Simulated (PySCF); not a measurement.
# Timings for C3N3Nd: r²SCAN, B3LYP and more

C3N3Nd has 7 atoms, and is taken here as neutral and with spin multiplicity 1. A run at the B3LYP level (117 basis functions) finished in 5.2 s in PySCF, on 2 threads of an Arm Neoverse V2, building on an earlier run.

Neighbour distances: Nd–C 2.41 Å, C–N 1.17 Å. Single points with forces, computed with PySCF 2.14.0. Settings: Nd lcecp-1-SVP with ECP49, C def2-SVP, N def2-SVP (117 functions); density fitting; 3 f electrons in the core, outside the multiplicity; started from an earlier run.

| Method | Energy (hartree) | HOMO–LUMO gap (eV) | Wall time | Hardware |
| --- | --- | --- | --- | --- |
| M06-L | −312.23309 | 4.36 | 9.8 s | 2 threads, Arm Neoverse V1 |
| r²SCAN | −312.11427 | 4.35 | 9.3 s | 2 threads, Arm Neoverse V1 |
| HF | −310.24402 | 11.66 | 3.6 s | 2 threads, Arm Neoverse V1 |
| B3LYP | −312.27726 | 5.31 | 5.2 s | 2 threads, Arm Neoverse V2 |
| ωB97X | −312.18178 | 10.55 | 8.7 s | 2 threads, Arm Neoverse V1 |

No ratio to M06-L is drawn for B3LYP or ωB97X, because of different hardware or a start from an earlier run.

The B3LYP run was launched with `OMP_NUM_THREADS=2 python run.py`.

Times are wall-clock times, each measured once on a host shared with other jobs, which makes it rough. The results hold for the settings shown, and need not be converged.
